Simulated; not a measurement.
# TiN2H8F6: results and run times by method

The system is a crystal of composition TiN2H8F6. A run at the HSE06 level (17 atoms, 3×3×3 k mesh) needed 83 s, on 1 thread of an Arm Neoverse V1. Every run below took under five minutes.

Cell: 17 atoms, space group P-3m1, edges of 5.920, 5.920 and 4.702 Å, angles of 90°, 90° and 120°, 8.39 Å³ per atom. Single points with forces, stress, populations and field gradients, run with an electronic-structure code. Settings: no spin polarisation. Hardware for each run: 1 thread of an Arm Neoverse V1.
- r²SCAN (plane waves to 500 eV with PAW; 5×5×5 mesh; also fields on a grid): 29 s; gap 5.40 eV, pressure −2.2 GPa, largest force 0.316 eV/Å
- HSE06 (plane waves to 420 eV with PAW; 3×3×3 mesh): 83 s; gap 7.05 eV, pressure −1.9 GPa, largest force 0.511 eV/Å

No ratio is drawn from the two times, since the runs differ in settings.

The HSE06 run was launched with `dft run input.yaml --threads 1 --pin off --max-ram 3072MiB --backend cpu --events-out ev --progress --plain --runs-dir out`.

Each time is the wall time of a single run on a host shared with other jobs, which makes it rough. The times of the program are those of a development build of December 2026. Gaps are read on the k mesh, which can miss the band edges. Results belong to these settings; their convergence is not shown here.
